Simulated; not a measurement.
# The cost of calculations on Ge2H4

Ge2H4 has 6 atoms, and is taken here as neutral and with spin multiplicity 1. A run at the CCSD(T)/def2-TZVPP level (152 basis functions) took 21 s, on 4 threads of an Arm Neoverse V1, building on an earlier run. Every run below took under a minute.

Neighbour distances: Ge–Ge 2.38 Å, Ge–H 1.54 to 1.88 Å. Single points, run with an electronic-structure code. Settings: no search from other starts; started from an earlier run. Hardware for each run: 4 threads of an Arm Neoverse V1.

| Method | Basis | Energy (hartree) | Correlation energy (hartree) | HOMO–LUMO gap (eV) | Dipole (D) | Wall time | Notes |
| --- | --- | --- | --- | --- | --- | --- | --- |
| LDA | def2-TZVP (120 functions) | −4150.00869 | – | 2.99 | – | 0.55 s |  |
| PBE-D4 | def2-TZVP (120 functions) | −4155.72963 | – | 3.09 | 0.67 | 1.0 s | also forces |
| r²SCAN-D4 | def2-TZVP (120 functions) | −4156.33985 | – | 3.42 | – | 1.9 s |  |
| HF | def2-TZVP (120 functions) | −4153.00246 | – | 9.91 | – | 0.65 s |  |
| HSE06-D4 | def2-TZVP (120 functions) | −4155.83617 | – | 4.04 | – | 1.2 s |  |
| r²SCAN0-D4 | def2-TZVP (120 functions) | −4156.29975 | – | 5.00 | – | 2.2 s |  |
| ωB97M-V | def2-TZVP (120 functions) | −4156.11240 | – | 8.67 | – | 3.3 s |  |
| PBE-QIDH | def2-TZVP (120 functions) | −4155.16432 | – | – | – | 1.9 s | 18 frozen orbitals |
| MP2 | def2-TZVP (120 functions) | −4153.49957 | −0.49706 | – | – | 0.85 s | 18 frozen orbitals |
| RPA@PBE | def2-TZVP (120 functions) | −4153.75608 | −0.80836 | – | – | 1.5 s | 18 frozen orbitals |
| CCSD(T) | def2-TZVPP (152 functions) | −4153.55603 | −0.55278 | – | – | 21 s | 18 frozen orbitals |

No ratio to PBE-D4/def2-TZVP is drawn for the higher levels, since the runs differ in settings.

The CCSD(T)/def2-TZVPP run was launched with `dft run in.yaml --threads 4 --pin off --events-out ev --progress --plain --max-ram 3916MiB`.

Times are wall-clock times, each measured once on a host shared with other jobs, which makes it rough. The times of the program are those of a development build of December 2026. The results hold for the settings shown, and need not be converged.
